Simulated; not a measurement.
# What PBE and PBE0 cost for C12H6N4S4

C12H6N4S4 has 26 atoms, and is taken here with a charge of −1 and with spin multiplicity 2. A run at the PBE0-D4/def2-TZVP level (680 basis functions) finished in 15 s, on one NVIDIA H100 GPU and 2 threads of an AMD EPYC 7R13 (Zen 3). Every run below took under a minute.

Neighbour distances: C–S 1.73 to 1.77 Å, C–N 1.31 to 1.36 Å, C–C 1.38 to 1.45 Å, C–H 1.10 Å. Single points, computed with an electronic-structure code. Settings: def2-TZVP (680 functions); unrestricted; no search from other starts; density fitting. Each run used one NVIDIA H100 GPU and 2 threads of an AMD EPYC 7R13 (Zen 3).

| Method | Energy (hartree) | Wall time | Notes |
| --- | --- | --- | --- |
| BLYP-D4 | −2272.90133 | 11 s | started from an earlier run |
| PBE-D4 | −2271.60590 | 11 s | started from an earlier run |
| PBE0-D4 | −2271.72063 | 15 s |  |

No ratio to PBE-D4 is drawn for PBE0-D4, since the runs differ in settings. The highest filled level lies above zero in at least one run, where the extra charge is then held only by the finite basis.

The PBE0-D4 run was launched with `dft run in.yaml --threads 2 --pin off --events-out ev --progress --plain --max-ram 32768MiB --backend cuda --devices 0, --max-vram 18GiB`.

Each time is the wall time of a single run on a host shared with other jobs, which makes it rough. Other jobs may have used the GPU too. The times of the program are those of a development build of December 2026. Results belong to these settings; their convergence is not shown here.
